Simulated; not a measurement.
# The cost of calculations on MgHf

The system is a crystal of composition MgHf. A run at the HSE06-D3(BJ) level (2 atoms, 5×5×5 k mesh) finished in 37 s, on 2 threads of an Arm Neoverse V1.

Cell: 2 atoms, space group R-3m, edges of 5.755 Å, angles of 30.7°, 22.02 Å³ per atom. Single points with forces and stress, run with an electronic-structure code.
- PBE (plane waves to 420 eV with PAW; 10×10×10 mesh; no spin polarisation; also fields on a grid): 5.4 s on 2 threads of an Intel Xeon Platinum 8488C (Sapphire Rapids); no gap, pressure 0.4 GPa
- PBEsol (plane waves to 420 eV with PAW; 13×13×13 mesh; spin-polarised; total moment held): 21 s on 1 thread of an Intel Xeon Platinum 8375C (Ice Lake); no gap, pressure −0.4 GPa, net moment 1.20 μB
- r²SCAN+rVV10 (plane waves to 500 eV with PAW; 10×10×10 mesh; no spin polarisation): 15 s on 2 threads of an Arm Neoverse N1; no gap, pressure −0.9 GPa
- HF (plane waves to 420 eV with PAW; 5×5×5 mesh; no spin polarisation; also DOS): 80 s on 2 threads of an Arm Neoverse V1; pressure 11.6 GPa
- HSE06-D3(BJ) (plane waves to 420 eV with PAW; 5×5×5 mesh; no spin polarisation; also Bader charges and populations): 37 s on 2 threads of an Arm Neoverse V1; no gap, pressure −2.8 GPa

No ratio to PBE is drawn for r²SCAN+rVV10 or HSE06-D3(BJ), since the runs differ in hardware and settings.

The HSE06-D3(BJ) run was launched with `dft run input.yaml --threads 2 --pin off --max-ram 5632MiB --backend cpu --events-out ev --progress --plain --runs-dir out`.

Times are wall-clock times, each measured once on a shared host, where other jobs can slow it. The program was a development build of December 2026, and later builds may differ in speed. The 5×5×5 mesh is coarse, and a denser one would cost more. Results belong to these settings; their convergence is not shown here.
